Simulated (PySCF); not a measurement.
# Timings for C6H6N2O2: OLYP and PBE0

C6H6N2O2 (SMILES CC(=O)Oc1cnccn1) has 16 atoms, and is taken here as neutral and with spin multiplicity 1. An NMR calculation at the PBE0/6-31G-J level (144 basis functions) needed 16 s in PySCF, on 1 thread of an Arm Neoverse V2. Every run below took under a minute.

Neighbour distances: C–O 1.20 to 1.37 Å, C–N 1.32 Å, C–C 1.39 to 1.50 Å, C–H 1.08 to 1.09 Å. NMR calculations, run with PySCF 2.14.0 (with in-house routines). Settings: density fitting. Each run used 1 thread of an Arm Neoverse V2.
- OLYP (pcSseg-1, 200 functions): 25 s; mean C shielding 56.4 ppm, mean H shielding 26.19 ppm, HOMO–LUMO gap 3.58 eV
- PBE0 (6-31G-J, 144 functions): 16 s; mean C shielding 59.4 ppm, mean H shielding 27.10 ppm, HOMO–LUMO gap 5.83 eV

No cost ratio is given, since the runs differ in settings.

Times are wall-clock times, each measured once on a host shared with other jobs, which makes it rough. Results belong to these settings; their convergence is not shown here.
